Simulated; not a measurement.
How long does r²SCAN take for KRuO3?

The system is a crystal of composition KRuO3. A run at the r²SCAN level (10 atoms, 6×6×6 k mesh) needed 60 s, on 1 thread of an Intel Xeon at 2.5 GHz (Skylake/Cascade Lake). Every run below took under five minutes.

Starting cell: 10 atoms, space group P6_3/mmc, edges of 5.999, 5.999 and 5.061 Å, angles of 90°, 90° and 120°, 15.78 Å³ per atom. Relaxation of cell and atoms, run with an electronic-structure code. Further output: populations. Settings: plane waves to 420 eV with PAW; a 6×6×6 k mesh; spin-polarised. PBE took 4.8 min on 1 thread of an Intel Xeon at 2.5 GHz (Skylake/Cascade Lake). Result: relaxed volume 15.91 Å³/atom, gap 0.34 eV.

The cell is the same as at the start above. Single point with forces and stress, run with an electronic-structure code. Settings: plane waves to 500 eV with PAW; a 6×6×6 k mesh; no spin polarisation. r²SCAN took 60 s on 1 thread of an Intel Xeon at 2.5 GHz (Skylake/Cascade Lake). Result: no gap, pressure −3.8 GPa, largest force 0.372 eV/Å.

The r²SCAN run was launched with:
    dft run input.yaml --threads 1 --pin off --max-ram 2560MiB --backend cpu --events-out ev --progress --plain --runs-dir out

Each time is the wall time of a single run on a host shared with other jobs, which makes it rough. The times of the program are those of a development build of December 2026. With spin, its times can include a search for a lower state. Gaps are read on the k mesh, which can miss the band edges. Results belong to these settings; their convergence is not shown here.
